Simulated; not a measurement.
# B4N3 at 3 levels of theory: results, times and hardware

B4N3 has 7 atoms, and is taken here as neutral and with spin multiplicity 2. A run at the PBE0-D4/def2-TZVP level (217 basis functions) needed 6.0 s, on 4 threads of an AMD EPYC 7R43 (Zen 3).

Neighbour distances: B–N 1.29 to 1.36 Å, B–B 1.65 to 2.07 Å. Single points, computed with an electronic-structure code. Settings: def2-TZVP (217 functions); unrestricted; no search from other starts. Hardware for each run: 4 threads of an AMD EPYC 7R43 (Zen 3).
- PBE-D4 (started from an earlier run): 3.2 s; energy −263.41098 hartree
- PBE0-D4: 6.0 s; energy −263.41749 hartree
- r²SCAN0-D4 (started from an earlier run): 13 s; energy −263.55728 hartree

No ratio to PBE-D4 is drawn for PBE0-D4 or r²SCAN0-D4, because of different settings or a start from an earlier run.

The PBE0-D4 run was launched with `dft run in.yaml --threads 4 --pin off --events-out ev --progress --plain --max-ram 4787MiB`.

Each time is the wall time of a single run on a shared host, where other jobs can slow it. The times of the program are those of a development build of December 2026. Results belong to these settings; their convergence is not shown here.
